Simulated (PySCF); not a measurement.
# C5H6O2 at 2 levels of theory: results, times and hardware

C5H6O2 (SMILES O=CC1=CCCO1) has 13 atoms, and is taken here as neutral and with spin multiplicity 1. A TDDFT calculation at the B3LYP/def2-SVPD level (194 basis functions) took 24 s in PySCF, on 1 thread of an Intel Xeon Platinum 8488C (Sapphire Rapids). Every run below took under a minute.

Neighbour distances: C–O 1.17 to 1.49 Å, C–C 1.34 to 1.57 Å, C–H 1.07 to 1.11 Å. TDDFT calculation with polarisability, run with PySCF 2.14.0 (with in-house routines). Settings: def2-SVPD (194 functions); density fitting. B3LYP (5 singlets and 2 triplets) took 24 s on 1 thread of an Intel Xeon Platinum 8488C (Sapphire Rapids). Result: lowest singlet excitation 3.67 eV, HOMO–LUMO gap 4.54 eV.

The geometry is the same as above. NMR calculation with field gradients, run with PySCF 2.14.0 (with in-house routines). Settings: pcSseg-1 (149 functions); density fitting. PBE0 took 16 s on 1 thread of an Intel Xeon Platinum 8488C (Sapphire Rapids). Result: mean C shielding 70.3 ppm, mean H shielding 26.42 ppm, HOMO–LUMO gap 5.02 eV.

Each time is the wall time of a single run on a host shared with other jobs, which makes it rough. The results hold for the settings shown, and need not be converged.
